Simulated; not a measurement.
# The cost of calculations on Cu8Al2

Cu8Al2 has 10 atoms, and is taken here as neutral and with spin multiplicity 1. A run at the MP2/def2-SVP level (284 basis functions) finished in 53 s, on 6 threads of an Intel Xeon at 2.5 GHz, building on an earlier run. Every run below took under five minutes.

Neighbour distances: Cu–Cu 2.36 to 2.71 Å, Cu–Al 2.43 to 2.97 Å, Al–Al 2.57 Å. Single points, computed with an electronic-structure code. Settings: no search from other starts. Each run used 6 threads of an Intel Xeon at 2.5 GHz.
- PBE-D4 (def2-SVP, 284 functions; started from an earlier run; also forces): 16 s; energy −13605.11431 hartree, HOMO–LUMO gap 0.88 eV, dipole 1.68 D
- r²SCAN-D4 (def2-SVP, 284 functions; started from an earlier run): 37 s; energy −13607.18334 hartree, HOMO–LUMO gap 0.97 eV
- HF (STO-3G, 162 functions): 1.9 min; energy −13441.27752 hartree, HOMO–LUMO gap 5.35 eV
- PBE0-D4 (def2-SVP, 284 functions; started from an earlier run): 40 s; energy −13605.10457 hartree, HOMO–LUMO gap 2.03 eV
- MP2 (def2-SVP, 284 functions; 82 frozen orbitals; started from an earlier run): 53 s; energy −13596.20128 hartree, correlation energy −2.89576 hartree

No ratio to PBE-D4/def2-SVP is drawn for r²SCAN-D4/def2-SVP, PBE0-D4/def2-SVP or MP2/def2-SVP, since the runs differ in settings.

The MP2/def2-SVP run was launched with `dft run in.yaml --threads 6 --pin off --events-out ev --progress --plain --max-ram 7833MiB`.

Each time is the wall time of a single run on a host shared with other jobs, which makes it rough. The program was a development build of December 2026, and later builds may differ in speed. The results hold for the settings shown, and need not be converged.
